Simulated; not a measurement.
# In30NO48: results and run times by method

The system is a supercell of composition In30NO48 with a charge of −1 per cell. A run at the HSE06 level (79 atoms, 1×1×1 k mesh) took 23 s, on one NVIDIA H100 GPU and 4 threads of an AMD EPYC 7R13 (Zen 3), building on an earlier run.

Cell: 79 atoms, edges of 10.289 Å, angles of 90°, 13.79 Å³ per atom. Single points with forces, computed with an electronic-structure code. Settings: a 1×1×1 k mesh; no spin polarisation. Hardware for each run: one NVIDIA H100 GPU and 4 threads of an AMD EPYC 7R13 (Zen 3).

| Method | Basis | Gap (eV) | Largest force (eV/Å) | Wall time | Notes |
| --- | --- | --- | --- | --- | --- |
| PBE | PAW (an earlier set), 420 eV | 0.72 | 0.016 | 3.6 s | started from an earlier run |
| r²SCAN | PAW (an earlier set), 500 eV | 1.12 | 0.644 | 2.6 s |  |
| HSE06 | PAW (an earlier set), 420 eV | 2.11 | 1.654 | 23 s | started from an earlier run; also populations and analysis of states |

No ratio to PBE is drawn for r²SCAN or HSE06, since the runs differ in settings. The gap is 1.39 eV wider with HSE06 than with PBE.

Each time is the wall time of a single run on a host shared with other jobs, which makes it rough. Other jobs may have used the GPU too. The times of the program are those of a development build of December 2026. Gaps lie between the cell's highest filled and lowest empty level on the k mesh. Results belong to these settings; their convergence is not shown here.
